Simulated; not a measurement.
# How long does HSE06 take for CuGe32Si32?

The system is a supercell of composition CuGe32Si32 with a charge of +1 per cell. A run at the HSE06 level (65 atoms, 1×1×1 shifted k mesh) needed 36 s, on one NVIDIA GB300 GPU and 8 threads of an Arm Neoverse V2. Every run below took under a minute.

Cell: 65 atoms, edges of 11.079 Å, angles of 90°, 20.92 Å³ per atom. Single point with forces, populations and analysis of states, run with an electronic-structure code. Settings: plane waves to 420 eV with PAW; a 1×1×1 shifted k mesh; no spin polarisation; symmetry off. HSE06 took 36 s on one NVIDIA GB300 GPU and 8 threads of an Arm Neoverse V2. Result: gap 1.59 eV, largest force 0.107 eV/Å.

Starting cell: 65 atoms, edges of 11.079 Å, angles of 90°, 20.92 Å³ per atom. Its atoms' positions may differ from those above. Relaxation of the atoms, computed with an electronic-structure code. Further output: populations. Settings: plane waves to 420 eV with PAW; a 1×1×1 shifted k mesh; no spin polarisation; symmetry off. PBEsol took 6.2 s on one NVIDIA GB300 GPU and 8 threads of an Arm Neoverse V2. Result: gap 0.85 eV.

The HSE06 run was launched with `dft run in.yaml --threads 8 --pin off --max-ram 118750MiB --runs-dir r --events-out ev --progress --plain --backend cuda --devices 0,`.

Times are wall-clock times, each measured once on a shared host, where other jobs can slow it. Other jobs may have used the GPU too. The program was a development build of December 2026, and later builds may differ in speed. Gaps lie between the cell's highest filled and lowest empty level on the k mesh. The results hold for the settings shown, and need not be converged.
